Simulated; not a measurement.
# What r²SCAN and CCSD(T) cost for SiH2TeF2

SiH2TeF2 has 6 atoms, and is taken here with a charge of +1 and with spin multiplicity 2. A run at the CCSD(T)/def2-SVP level (82 basis functions) needed 72 s, on 1 thread of an AMD EPYC (Zen 3).

Neighbour distances: Si–Te 2.70 Å, Te–F 1.94 Å, Si–F 1.62 Å, Si–H 1.49 Å. Single points, run with an electronic-structure code. Settings: unrestricted; core potential. Hardware for each run: 1 thread of an AMD EPYC (Zen 3).

| Method | Basis | Energy (hartree) | Correlation energy (hartree) | Wall time | Notes |
| --- | --- | --- | --- | --- | --- |
| PBE0 | def2-TZVPD (200 functions) | −757.94902 | – | 35 s | also forces |
| MP2 | def2-TZVPP (182 functions) | −756.89922 | −1.04812 | 30 s | 11 frozen orbitals |
| CCSD(T) | def2-SVP (82 functions) | −756.06998 | −0.60734 | 72 s | 11 frozen orbitals |

No ratio to PBE0/def2-TZVPD is drawn for MP2/def2-TZVPP or CCSD(T)/def2-SVP, since the runs differ in settings.

Another geometry was used too. Neighbour distances: Si–Te 2.71 Å, Te–F 1.93 Å, Si–F 1.58 Å, Si–H 1.46 Å. Single point, computed with an electronic-structure code. Settings: def2-SVP (82 functions); unrestricted; no search from other starts; core potential. r²SCAN-D4 took 7.8 s on 1 thread of an AMD EPYC (Zen 3). Result: energy −757.86623 hartree.

The CCSD(T)/def2-SVP run was launched with `dft run input.yaml --threads 1 --pin off --max-ram 2610MiB --events-out events.jsonl --progress --plain --runs-dir runs`.

Times are wall-clock times, each measured once on a shared host, where other jobs can slow it. The times of the program are those of a development build of December 2026. Unless noted, its times include a search for a lower state from other starts. The results hold for the settings shown, and need not be converged.
